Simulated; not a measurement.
# How long does PBE0 take for Au2Si2?

Au2Si2 has 4 atoms, and is taken here with a charge of −1 and with spin multiplicity 2. A run at the PBE0-D4/def2-TZVPD level (172 basis functions) finished in 12 s, on 4 threads of an Arm Neoverse N1, building on an earlier run. Every run below took under a minute.

Neighbour distances: Au–Au 3.24 Å, Au–Si 2.47 Å, Si–Si 2.36 Å. Single points, run with an electronic-structure code. Settings: def2-TZVPD (172 functions); unrestricted; no search from other starts; core potential; started from an earlier run. Each run used 4 threads of an Arm Neoverse N1.
- PBE-D4: 7.0 s; energy −850.37207 hartree
- r²SCAN-D4: 20 s; energy −850.62620 hartree
- PBE0-D4: 12 s; energy −850.30592 hartree

No ratio to PBE-D4 is drawn for r²SCAN-D4 or PBE0-D4, because of a start from an earlier run. The highest filled level lies above zero in at least one run, where the extra charge is then held only by the finite basis.

The PBE0-D4 run was launched with `dft run in.yaml --threads 4 --pin off --events-out ev --progress --plain --max-ram 3916MiB`.

Times are wall-clock times, each measured once on a host shared with other jobs, which makes it rough. The program was a development build of December 2026, and later builds may differ in speed. Results belong to these settings; their convergence is not shown here.
